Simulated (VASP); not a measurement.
# How long does r²SCAN take for BeH2?

The system is a crystal of composition BeH2. A run at the r²SCAN level (3 atoms, 12×12×12 k mesh) needed 13 min in VASP, with 1 MPI rank on an AMD EPYC (Zen 5).

Cell: 3 atoms, space group R-3m, edges of 5.259 Å, angles of 25.5°, 7.93 Å³ per atom. Single points with forces and stress, computed with VASP 6.6.1. Settings: a 12×12×12 k mesh; no spin polarisation. Each run used 1 MPI rank on an AMD EPYC (Zen 5).

| Method | Basis | Gap (eV) | Pressure (GPa) | Largest force (eV/Å) | Wall time | Notes |
| --- | --- | --- | --- | --- | --- | --- |
| PBE | PAW (Be, H), 600 eV | 4.61 | 0.0 | 0.004 | 1.8 min | also fields on a grid |
| r²SCAN | PAW (Be, H), 660 eV | 4.99 | −0.4 | 0.082 | 13 min |  |

No cost ratio is given, since the runs differ in settings. The time of r²SCAN includes a first step with PBE, which took 2.5 min.

Each step of the r²SCAN run was launched with `mpirun -np 1 vasp_std > vasp.out`.

Each time is the wall time of a single run on a host shared with other jobs, which makes it rough. Gaps are read on the k mesh, which can miss the band edges. Results belong to these settings; their convergence is not shown here.
